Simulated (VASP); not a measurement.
How long does HSE06 take for Ca7Mg9O16?

The system is a periodic cell of composition Ca7Mg9O16. A run at the HSE06 level (64 atoms, 1×1×1 k mesh) finished in 11 min in VASP, on one NVIDIA H100 GPU and 4 MPI ranks on an AMD EPYC 7R13 (Zen 3).

Cell: 64 atoms, space group P1, edges of 8.982 Å, angles of 90°, 11.32 Å³ per atom. Single points with forces and stress, run with VASP 6.6.1. Settings: plane waves to 520 eV with PAW (Ca_sv, Mg, O); no spin polarisation.

Method  k mesh         Gap (eV)  Pressure (GPa)  Largest force (eV/Å)  Wall time  Hardware                                                 Notes
PBEsol  1×1×1 shifted  4.97      0.2             0.068                 35 min     1 MPI rank, Intel Xeon Platinum 8488C (Sapphire Rapids)  symmetry off
HSE06   1×1×1          5.77      1.2             0.196                 11 min     1 × NVIDIA H100 + 4 MPI ranks, AMD EPYC 7R13 (Zen 3)     PRECFOCK = Fast

No ratio is drawn from the two times, since the runs differ in hardware and settings. The time of HSE06 includes a first step with PBE, which took 3.1 min. A busy host probably lengthened the run of HSE06.

Each step of the HSE06 run was launched with:
    mpirun -np 4 vasp_gam > vasp.out

Times are wall-clock times, each measured once on a shared host, where other jobs can slow it. Other jobs may have used the GPU too. Gaps are read on the k mesh, which can miss the band edges. The 1×1×1 mesh is coarse, and a denser one would cost more. The results hold for the settings shown, and need not be converged.
